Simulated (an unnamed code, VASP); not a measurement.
# K2SnBr4 at 2 levels of theory: results, times and hardware

The system is a crystal of composition K2SnBr4. A relaxation of cell and atoms at the r²SCAN+rVV10 level (7 atoms, 4×4×4 k mesh) needed 59 s in the unnamed code, on 4 threads of an Arm Neoverse V2.

Starting cell: 7 atoms, space group I-42m, edges of 7.019 Å, angles of 111.4°, 111.4° and 105.8°, 37.90 Å³ per atom. Relaxation of cell and atoms, computed with the unnamed code. Settings: plane waves to 500 eV with PAW; a 4×4×4 k mesh; no spin polarisation. r²SCAN+rVV10 took 59 s on 4 threads of an Arm Neoverse V2. Result: relaxed volume 35.77 Å³/atom, gap 1.25 eV.

The cell is the same as at the start above. Single point with forces, stress and fields on a grid, computed with VASP 6.6.1. Settings: plane waves to 500 eV with PAW (Br, K_sv, Sn_d); a 6×6×6 k mesh; no spin polarisation; PBEsol with 1 MPI rank on an AMD EPYC (Zen 5). Result: gap 1.58 eV, pressure 0.0 GPa, largest force 0.009 eV/Å.

The r²SCAN+rVV10 run was launched with `dft run input.yaml --threads 4 --pin off --max-ram 4608MiB --backend cpu --events-out ev --progress --plain --runs-dir out`.

Each time is the wall time of a single run on a shared host, where other jobs can slow it. The unnamed code was a development build of December 2026, and later builds may differ in speed. Gaps are read on the k mesh, which can miss the band edges. The results hold for the settings shown, and need not be converged.
